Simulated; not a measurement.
What PBE and CCSD(T) cost for CSi3

CSi3 has 4 atoms, and is taken here as neutral and with spin multiplicity 1. A run at the CCSD(T)/def2-TZVPP level (157 basis functions) finished in 9.5 s, on 4 threads of an Arm Neoverse V2, building on an earlier run. Every run below took under ten seconds.

Neighbour distances: Si–Si 2.34 to 2.36 Å, Si–C 1.82 Å. Single points, computed with an electronic-structure code. Settings: no search from other starts. Hardware for each run: 4 threads of an Arm Neoverse V2.

Method      Basis                       Energy (hartree)  Correlation energy (hartree)  HOMO–LUMO gap (eV)  Wall time  Notes
LDA         def2-TZVP (142 functions)   −902.65259        –                             0.54                0.50 s     started from an earlier run
PBE-D4      def2-TZVP (142 functions)   −905.97508        –                             0.61                0.95 s     started from an earlier run
r²SCAN-D4   def2-TZVP (142 functions)   −906.33891        –                             0.81                2.2 s      started from an earlier run
HF          STO-3G (32 functions)       −893.90756        –                             8.37                0.10 s
B3LYP-D4    def2-TZVP (142 functions)   −906.49904        –                             1.98                1.2 s      started from an earlier run
LC-ωPBE     def2-TZVP (142 functions)   −906.06380        –                             6.49                1.4 s      started from an earlier run
r²SCANh-D4  def2-TZVP (142 functions)   −906.32623        –                             1.44                2.4 s      started from an earlier run
MP2         def2-TZVP (142 functions)   −904.95467        −0.47560                      –                   1.2 s      16 frozen orbitals; started from an earlier run
RPA@PBE     def2-TZVP (142 functions)   −905.21975        −0.79424                      –                   3.1 s      16 frozen orbitals; started from an earlier run
CCSD(T)     def2-TZVPP (157 functions)  −905.01559        −0.53638                      –                   9.5 s      16 frozen orbitals; started from an earlier run

No ratio to PBE-D4/def2-TZVP is drawn for the higher levels, because of different settings or a start from an earlier run. The T1 diagnostic reaches 0.048, so coupled cluster is less dependable here than usual.

The CCSD(T)/def2-TZVPP run was launched with:
    dft run in.yaml --threads 4 --pin off --events-out ev --progress --plain --max-ram 3916MiB

Each time is the wall time of a single run on a shared host, where other jobs can slow it. The program was a development build of December 2026, and later builds may differ in speed. Results belong to these settings; their convergence is not shown here.
